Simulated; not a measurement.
The cost of calculations on CH7AlBN

CH7AlBN has 11 atoms, and is taken here with a charge of +1 and with spin multiplicity 2. A run at the r²SCAN-D4/def2-SVP level (95 basis functions) took 3.9 s, on 2 threads of an Arm Neoverse V1.

Neighbour distances include: Al–B 2.17 Å, C–N 1.45 Å, B–N 1.35 Å, Al–H 1.55 to 1.56 Å. Single points, computed with an electronic-structure code. Settings: unrestricted. Each one ran with 2 threads of an Arm Neoverse V1.

Method     Basis                    Energy (hartree)  Wall time  Notes
r²SCAN-D4  def2-SVP (95 functions)  −363.75335        3.9 s      no search from other starts
HF         STO-3G (31 functions)    −358.40137        0.16 s

No cost ratio is given, since the runs differ in settings.

The r²SCAN-D4/def2-SVP run was launched with:
    dft run input.yaml --threads 2 --pin off --max-ram 4350MiB --events-out events.jsonl --progress --plain --runs-dir runs

Times are wall-clock times, each measured once on a host shared with other jobs, which makes it rough. The times of the program are those of a development build of December 2026. Unless noted, its times include a search for a lower state from other starts. Results belong to these settings; their convergence is not shown here.
